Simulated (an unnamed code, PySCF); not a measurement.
The cost of calculations on C4H12AlN

C4H12AlN (SMILES CCC[N](C)[AlH2]) has 18 atoms, and is taken here as neutral and with spin multiplicity 1. A run at the CCSD(T)/def2-SVP level (148 basis functions) needed 24 s in the unnamed code, on 4 threads of an Arm Neoverse V2.

Neighbour distances include: Al–N 1.80 Å, C–N 1.45 to 1.46 Å, C–C 1.53 to 1.54 Å, Al–H 1.60 Å. Single points, run with the unnamed code. Hardware for each run: 4 threads of an Arm Neoverse V2.

Method   Basis                       Energy (hartree)  Correlation energy (hartree)  Wall time  Notes
MP2      def2-TZVPP (365 functions)  −455.92290        −1.00596                      8.4 s      10 frozen orbitals
CCSD(T)  def2-SVP (148 functions)    −455.52860        −0.92641                      24 s       10 frozen orbitals

No cost ratio is given, since the runs differ in settings.

Another geometry was used too. Neighbour distances include: Al–N 1.80 Å, C–N 1.45 Å, C–C 1.52 Å, Al–H 1.55 Å. TDDFT calculation with polarisability, computed with PySCF 2.14.0 (with in-house routines). Settings: def2-SVPD (220 functions); density fitting; PBE0 (6 singlets and 2 triplets). Result: lowest singlet excitation 3.74 eV, HOMO–LUMO gap 5.01 eV.

Another geometry was used too. Neighbour distances include: Al–N 1.79 Å, C–N 1.45 to 1.46 Å, C–C 1.52 to 1.53 Å, Al–H 1.54 Å. Single point, run with the unnamed code. Settings: def2-SVP (148 functions); no search from other starts. r²SCAN-D4 took 2.1 s on 4 threads of an Arm Neoverse V2. Result: energy −456.43188 hartree.

The CCSD(T)/def2-SVP run was launched with:
    dft run input.yaml --threads 4 --pin off --max-ram 7830MiB --events-out events.jsonl --progress --plain --runs-dir runs

Times are wall-clock times, each measured once on a host shared with other jobs, which makes it rough. The unnamed code was a development build of December 2026, and later builds may differ in speed. Unless noted, its times include a search for a lower state from other starts. The results hold for the settings shown, and need not be converged.
